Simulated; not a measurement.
# C3H8ClNSi2 at 4 levels of theory: results, times and hardware

C3H8ClNSi2 (SMILES C[SiH](Cl)[SiH2]CC#N) has 15 atoms, and is taken here as neutral and with spin multiplicity 1. A run at the CCSD(T)/def2-SVP level (150 basis functions) needed 52 s, on 2 threads of an Intel Xeon at 2.7 GHz. Every run below took under a minute.

Neighbour distances include: Si–Cl 2.09 Å, Si–Si 2.35 Å, Si–C 1.87 to 1.92 Å, C–N 1.16 Å. Single points, run with an electronic-structure code. Each one ran with 2 threads of an Intel Xeon at 2.7 GHz.
- PBE0 (def2-SVPD, 219 functions; also forces): 16 s; energy −1212.08427 hartree, HOMO–LUMO gap 7.41 eV, dipole 2.44 D
- MP2 (def2-TZVPP, 362 functions; 19 frozen orbitals): 26 s; energy −1211.35856 hartree, correlation energy −1.11719 hartree
- CCSD(T) (def2-SVP, 150 functions; 19 frozen orbitals): 52 s; energy −1210.67577 hartree, correlation energy −0.99507 hartree

No ratio to PBE0/def2-SVPD is drawn for MP2/def2-TZVPP or CCSD(T)/def2-SVP, since the runs differ in settings.

Another geometry was used too. Neighbour distances include: Si–Cl 2.04 Å, Si–Si 2.33 Å, Si–C 1.91 to 1.93 Å, C–N 1.15 Å. Single point, computed with an electronic-structure code. Settings: def2-SVP (150 functions); no search from other starts. r²SCAN-D4 took 5.1 s on 2 threads of an Intel Xeon at 2.7 GHz. Result: energy −1212.47664 hartree, HOMO–LUMO gap 6.15 eV.

The CCSD(T)/def2-SVP run was launched with `dft run input.yaml --threads 2 --pin off --max-ram 5220MiB --events-out events.jsonl --progress --plain --runs-dir runs`.

Times are wall-clock times, each measured once on a shared host, where other jobs can slow it. The times of the program are those of a development build of December 2026. Unless noted, its times include a search for a lower state from other starts. The results hold for the settings shown, and need not be converged.
